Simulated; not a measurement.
# What LDA and CCSD(T) cost for C2H6ClNZn

C2H6ClNZn (SMILES C[N](C)[Zn][Cl]) has 11 atoms, and is taken here as neutral and with spin multiplicity 1. A run at the CCSD(T)/def2-TZVPP level (283 basis functions) took 2.8 min, on 8 threads of an Arm Neoverse V2. Every run below took under five minutes.

Neighbour distances: Zn–Cl 2.09 Å, Zn–N 1.80 Å, C–N 1.44 Å, C–H 1.09 to 1.10 Å. Single points, run with an electronic-structure code. Hardware for each run: 8 threads of an Arm Neoverse V2.

| Method | Basis | Energy (hartree) | Correlation energy (hartree) | HOMO–LUMO gap (eV) | Dipole (D) | Wall time | Notes |
| --- | --- | --- | --- | --- | --- | --- | --- |
| LDA | def2-TZVPP (283 functions) | −2368.70290 | – | 3.02 | – | 1.5 s |  |
| revPBE-D4 | def2-TZVPP (283 functions) | −2374.05934 | – | 3.17 | – | 1.6 s |  |
| B97M-V | def2-TZVPP (283 functions) | −2373.79797 | – | 3.47 | – | 7.0 s |  |
| r²SCAN-D4 | def2-TZVPP (283 functions) | −2374.15989 | – | 3.62 | 2.13 | 3.5 s | also forces |
| HSE06-D4 | def2-TZVPP (283 functions) | −2373.70953 | – | 4.47 | – | 2.6 s |  |
| LC-ωPBE | def2-TZVPP (283 functions) | −2373.84858 | – | 10.12 | – | 1.9 s |  |
| PBE0-D4 | def2-TZVPP (283 functions) | −2373.72705 | – | 5.24 | – | 2.5 s |  |
| B2PLYP | def2-TZVPP (283 functions) | −2373.75400 | – | – | – | 4.1 s | 17 frozen orbitals |
| MP2 | def2-QZVPP (521 functions) | −2372.50281 | −1.35114 | – | – | 15 s | 17 frozen orbitals |
| RPA@PBE | def2-TZVPP (283 functions) | −2372.87746 | −1.86997 | – | – | 3.9 s | 17 frozen orbitals |
| CCSD(T) | def2-TZVPP (283 functions) | −2372.38963 | −1.30009 | – | – | 2.8 min | 17 frozen orbitals |

At the same numerical settings on the same kind of machine, B2PLYP/def2-TZVPP took about 2.7 times as long as LDA/def2-TZVPP, RPA@PBE/def2-TZVPP about 2.6 times and CCSD(T)/def2-TZVPP about 110 times. No ratio to LDA/def2-TZVPP is drawn for r²SCAN-D4/def2-TZVPP or MP2/def2-QZVPP, since the runs differ in settings.

The CCSD(T)/def2-TZVPP run was launched with `dft run in.yaml --threads 8 --pin off --events-out ev --progress --plain --max-ram 18278MiB`.

Each time is the wall time of a single run on a shared host, where other jobs can slow it. The program was a development build of December 2026, and later builds may differ in speed. Unless noted, its times include a search for a lower state from other starts. The results hold for the settings shown, and need not be converged.
